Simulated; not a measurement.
Timings for COTa: PBE, CCSDT(Q) and more

COTa has 3 atoms, and is taken here with a charge of +1 and with spin multiplicity 9, which need not be its ground state. A run at the CCSDT(Q)/def2-SVP level (60 basis functions) finished in 20 s, on one NVIDIA H100 GPU and 2 threads of an AMD EPYC 7R13 (Zen 3). Every run below took under a minute.

Neighbour distances: Ta–O 1.85 Å, C–O 1.25 Å. Single points, computed with an electronic-structure code. Settings: def2-SVP (60 functions); unrestricted; core potential.

Method    Energy (hartree)  Correlation energy (hartree)  Wall time  Hardware                                            Notes
PBE       −169.25745        –                             14 s       1 thread, AMD EPYC 7R13 (Zen 3)
r²SCAN    −169.35647        –                             26 s       1 thread, AMD EPYC 7R13 (Zen 3)
HF        −168.36730        –                             2.6 s      1 thread, AMD EPYC 7R13 (Zen 3)
B3LYP     −169.36840        –                             6.0 s      1 thread, AMD EPYC 7R13 (Zen 3)
PBE0      −169.23683        –                             7.5 s      1 thread, AMD EPYC 7R13 (Zen 3)
ωB97M-V   −169.23320        –                             43 s       1 thread, AMD EPYC 7R13 (Zen 3)
B2PLYP    −169.06509        –                             11 s       1 thread, AMD EPYC 7R13 (Zen 3)                     6 frozen orbitals
RPA@PBE   −168.74797        −0.41548                      17 s       1 thread, AMD EPYC 7R13 (Zen 3)                     6 frozen orbitals
CCSD(T)   −168.60472        −0.23741                      41 s       1 thread, AMD EPYC 7R13 (Zen 3)                     6 frozen orbitals
CCSDT(Q)  −168.60801        −0.24070                      20 s       1 × NVIDIA H100 + 2 threads, AMD EPYC 7R13 (Zen 3)  6 frozen orbitals

No ratio to PBE is drawn for the higher levels, because of different hardware or searches for a lower state. CCSDT(Q) lies 3.29 millihartree below CCSD(T).

The CCSDT(Q) run was launched with:
    dft run in.yaml --threads 2 --pin off --events-out ev --progress --plain --max-ram 24576MiB --backend cuda --devices 0, --max-vram 18GiB

Each time is the wall time of a single run on a shared host, where other jobs can slow it. Other jobs may have used the GPU too. The times of the program are those of a development build of December 2026. Unless noted, its times include a search for a lower state from other starts. Results belong to these settings; their convergence is not shown here.
